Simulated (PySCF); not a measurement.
# The cost of calculations on C5H7S2

C5H7S2 (SMILES CCc1cs[cH+]s1) has 14 atoms, and is taken here with a charge of +1 and with spin multiplicity 1. An NMR calculation at the PBE0/6-31++G** level (176 basis functions) took 22 s in PySCF, on 1 thread of an Arm Neoverse V1. Every run below took under a minute.

Neighbour distances: C–S 1.68 to 1.74 Å, C–C 1.36 to 1.52 Å, C–H 1.08 to 1.09 Å. NMR calculations with field gradients, computed with PySCF 2.14.0 (with in-house routines). Settings: density fitting; continuum solvent, benzene. Hardware for each run: 1 thread of an Arm Neoverse V1.

| Method | Basis | Mean C shielding (ppm) | Mean H shielding (ppm) | HOMO–LUMO gap (eV) | Wall time |
| --- | --- | --- | --- | --- | --- |
| PBE0 | 6-31++G** (176 functions) | 92.2 | 27.14 | 5.27 | 22 s |
| ωB97X-D | 3-21G (85 functions) | 108.9 | 28.39 | 8.87 | 9.9 s |

No ratio is drawn from the two times, since the runs differ in settings.

Times are wall-clock times, each measured once on a shared host, where other jobs can slow it. Results belong to these settings; their convergence is not shown here.
